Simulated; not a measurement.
# Timings for CH4N2Sn: LDA, CCSD(T) and more

CH4N2Sn has 8 atoms, and is taken here as neutral and with spin multiplicity 1. A run at the CCSD(T)/def2-TZVPP level (199 basis functions) took 2.2 min, on 2 threads of an Arm Neoverse V1. Every run below took under five minutes.

Neighbour distances: Sn–N 2.43 Å, C–N 1.20 to 1.23 Å, Sn–H 1.78 Å, N–H 1.01 Å. Single points, run with an electronic-structure code. Settings: core potential. Each run used 2 threads of an Arm Neoverse V1.

| Method | Basis | Energy (hartree) | Correlation energy (hartree) | HOMO–LUMO gap (eV) | Dipole (D) | Wall time | Notes |
| --- | --- | --- | --- | --- | --- | --- | --- |
| LDA | def2-TZVPP (199 functions) | −362.73260 | – | 2.57 | – | 1.4 s |  |
| BLYP-D4 | def2-TZVPP (199 functions) | −364.25418 | – | 2.69 | – | 2.4 s |  |
| B97M-V | def2-TZVPP (199 functions) | −364.31473 | – | 3.08 | – | 11 s |  |
| r²SCAN-D4 | def2-TZVPP (199 functions) | −364.32664 | – | 3.14 | 4.59 | 5.5 s | also forces |
| HSE06-D4 | def2-TZVPP (199 functions) | −364.15092 | – | 3.70 | – | 3.6 s |  |
| PBE0-D4 | def2-TZVPP (199 functions) | −364.16056 | – | 4.46 | – | 3.3 s |  |
| r²SCANh-D4 | def2-TZVPP (199 functions) | −364.30380 | – | 3.79 | – | 6.0 s |  |
| PBE-QIDH | def2-TZVPP (199 functions) | −363.92798 | – | – | – | 7.0 s | 7 frozen orbitals |
| MP2 | def2-QZVPP (373 functions) | −363.59130 | −1.12778 | – | – | 19 s | 7 frozen orbitals |
| RPA@PBE | def2-TZVPP (199 functions) | −363.74180 | −1.34172 | – | – | 7.0 s | 7 frozen orbitals |
| CCSD(T) | def2-TZVPP (199 functions) | −363.38152 | −0.92608 | – | – | 2.2 min | 7 frozen orbitals |

At the same numerical settings on the same kind of machine, PBE-QIDH/def2-TZVPP took about 4.8 times as long as LDA/def2-TZVPP, RPA@PBE/def2-TZVPP about 4.8 times and CCSD(T)/def2-TZVPP about 91 times. No ratio to LDA/def2-TZVPP is drawn for r²SCAN-D4/def2-TZVPP or MP2/def2-QZVPP, since the runs differ in settings.

The CCSD(T)/def2-TZVPP run was launched with `dft run in.yaml --threads 2 --pin off --events-out ev --progress --plain --max-ram 4352MiB`.

Each time is the wall time of a single run on a shared host, where other jobs can slow it. The times of the program are those of a development build of December 2026. Unless noted, its times include a search for a lower state from other starts. The results hold for the settings shown, and need not be converged.
